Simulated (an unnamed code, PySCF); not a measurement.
# Timings for CH5InNP: LDA, CCSD(T) and more

CH5InNP (SMILES [CH2]1N[PH][InH]1) has 9 atoms, and is taken here as neutral and with spin multiplicity 1. A run at the CCSD(T)/def2-TZVPP level (224 basis functions) needed 83 s in the unnamed code, on 4 threads of an AMD EPYC 7R43 (Zen 3).

Neighbour distances include: In–P 2.53 Å, In–C 2.21 Å, P–N 1.73 Å, C–N 1.46 Å. Single points, computed with the unnamed code. Settings: core potential. Each one ran with 4 threads of an AMD EPYC 7R43 (Zen 3).

| Method | Basis | Energy (hartree) | Correlation energy (hartree) | HOMO–LUMO gap (eV) | Dipole (D) | Wall time | Notes |
| --- | --- | --- | --- | --- | --- | --- | --- |
| LDA | def2-TZVPP (224 functions) | −624.95838 | – | 2.39 | – | 1.1 s |  |
| BLYP-D4 | def2-TZVPP (224 functions) | −627.28826 | – | 2.41 | – | 2.1 s |  |
| B97M-V | def2-TZVPP (224 functions) | −627.26429 | – | 2.73 | – | 6.5 s |  |
| r²SCAN-D4 | def2-TZVPP (224 functions) | −627.34871 | – | 2.90 | 1.90 | 3.9 s | also forces |
| CAM-B3LYP-D4 | def2-TZVPP (224 functions) | −627.29894 | – | 6.30 | – | 2.9 s |  |
| HSE06-D4 | def2-TZVPP (224 functions) | −627.11055 | – | 3.51 | – | 2.7 s |  |
| PBE0-D4 | def2-TZVPP (224 functions) | −627.12435 | – | 4.26 | – | 2.4 s |  |
| PBE-QIDH | def2-TZVPP (224 functions) | −626.80947 | – | – | – | 4.9 s | 11 frozen orbitals |
| MP2 | def2-QZVPP (416 functions) | −626.23492 | −1.05006 | – | – | 15 s | 11 frozen orbitals |
| RPA@PBE | def2-TZVPP (224 functions) | −626.40944 | −1.30036 | – | – | 4.4 s | 11 frozen orbitals |
| CCSD(T) | def2-TZVPP (224 functions) | −626.05427 | −0.88536 | – | – | 83 s | 11 frozen orbitals |

With matching settings and hardware, PBE-QIDH/def2-TZVPP took about 4.3 times as long as LDA/def2-TZVPP, RPA@PBE/def2-TZVPP about 3.8 times and CCSD(T)/def2-TZVPP about 72 times. No ratio to LDA/def2-TZVPP is drawn for r²SCAN-D4/def2-TZVPP or MP2/def2-QZVPP, since the runs differ in settings.

Another geometry was used too. Neighbour distances include: In–P 2.88 Å, In–C 2.63 Å, P–N 1.67 Å, C–N 1.38 Å. Single points, computed with PySCF 2.14.0. Each run used 1 thread of an Intel Xeon at 2.7 GHz.

| Method | Basis | Energy (hartree) | Correlation energy (hartree) | HOMO–LUMO gap (eV) | Dipole (D) | Notes |
| --- | --- | --- | --- | --- | --- | --- |
| BLYP | 3-21G (72 functions) | −6152.05500 | – | 1.98 | 2.58 | also forces |
| r²SCAN | 3-21G (72 functions) | −6151.87752 | – | 2.26 | 2.45 | also forces |
| HF | def2-SVP (97 functions) | −624.89288 | – | 7.92 | 2.21 | core potential; also forces |
| PBE0 | def2-SVP (97 functions) | −626.85915 | – | 3.60 | 2.33 | core potential; also forces |
| B2PLYP | def2-TZVP (179 functions) | −626.90869 | – | – | – | 11 frozen orbitals; core potential |
| MP2 | def2-TZVP (179 functions) | −625.94838 | −0.82216 | – | – | 11 frozen orbitals; core potential; also forces |
| CCSD(T) | def2-SVP (97 functions) | −625.49007 | −0.59719 | – | – | 11 frozen orbitals; core potential |

The CCSD(T)/def2-TZVPP run was launched with `dft run in.yaml --threads 4 --pin off --events-out ev --progress --plain --max-ram 10444MiB`.

Each time is the wall time of a single run on a host shared with other jobs, which makes it rough. The unnamed code was a development build of December 2026, and later builds may differ in speed. Unless noted, its times include a search for a lower state from other starts. The results hold for the settings shown, and need not be converged.
